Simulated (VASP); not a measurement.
# Timings for ScZn3: LDA, r²SCAN and more

The system is a crystal of composition ScZn3. A run at the r²SCAN-D4 level (4 atoms, 8×8×8 k mesh) took 2.7 min in VASP, with 1 MPI rank on an Intel Xeon. Every run below took under five minutes.

Cell: 4 atoms, space group Fm-3m, edges of 4.464 Å, angles of 60°, 15.72 Å³ per atom. Single points, run with VASP 6.6.1. Settings: no spin polarisation.
- LDA (plane waves to 500 eV with PAW (Sc_sv, Zn); 10×10×10 mesh; also fields on a grid): 72 s with 1 MPI rank on an Intel Xeon; no gap, pressure −5.5 GPa
- PBEsol (plane waves to 500 eV with PAW (Sc_sv, Zn); 6×6×6 mesh): 79 s with 1 MPI rank on an AMD EPYC 7R13 (Zen 3); no gap, pressure −2.1 GPa
- r²SCAN-D4 (plane waves to 550 eV with PAW (Sc_sv, Zn); 8×8×8 mesh; also fields on a grid): 2.7 min with 1 MPI rank on an Intel Xeon; no gap, pressure −0.9 GPa

No ratio to LDA is drawn for r²SCAN-D4, since the runs differ in settings. The time of r²SCAN-D4 includes a first step with PBE, which took 29 s.

Each step of the r²SCAN-D4 run was launched with `mpirun -np 1 vasp_std > vasp.out`.

Times are wall-clock times, each measured once on a host shared with other jobs, which makes it rough. The results hold for the settings shown, and need not be converged.
